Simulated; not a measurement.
# What PBE and PBE0 cost for Mg2N2

Mg2N2 has 4 atoms, and is taken here with a charge of +1 and with spin multiplicity 2. A run at the PBE0-D4/def2-TZVP level (126 basis functions) took 1.0 s, on 4 threads of an Arm Neoverse V2, building on an earlier run. Every run below took under ten seconds.

Neighbour distances: N–N 1.09 Å. No bond of normal length joins Mg, Mg and N2, which come within 8.26 Å. Single points, computed with an electronic-structure code. Settings: def2-TZVP (126 functions); unrestricted; no search from other starts; started from an earlier run. Hardware for each run: 4 threads of an Arm Neoverse V2.

| Method | Energy (hartree) | Wall time |
| --- | --- | --- |
| PBE-D4 | −509.10392 | 0.75 s |
| PBE0-D4 | −509.12365 | 1.0 s |

No cost ratio is given, because of a start from an earlier run.

The PBE0-D4 run was launched with `dft run in.yaml --threads 4 --pin off --events-out ev --progress --plain --max-ram 3916MiB`.

Times are wall-clock times, each measured once on a shared host, where other jobs can slow it. The program was a development build of December 2026, and later builds may differ in speed. The results hold for the settings shown, and need not be converged.
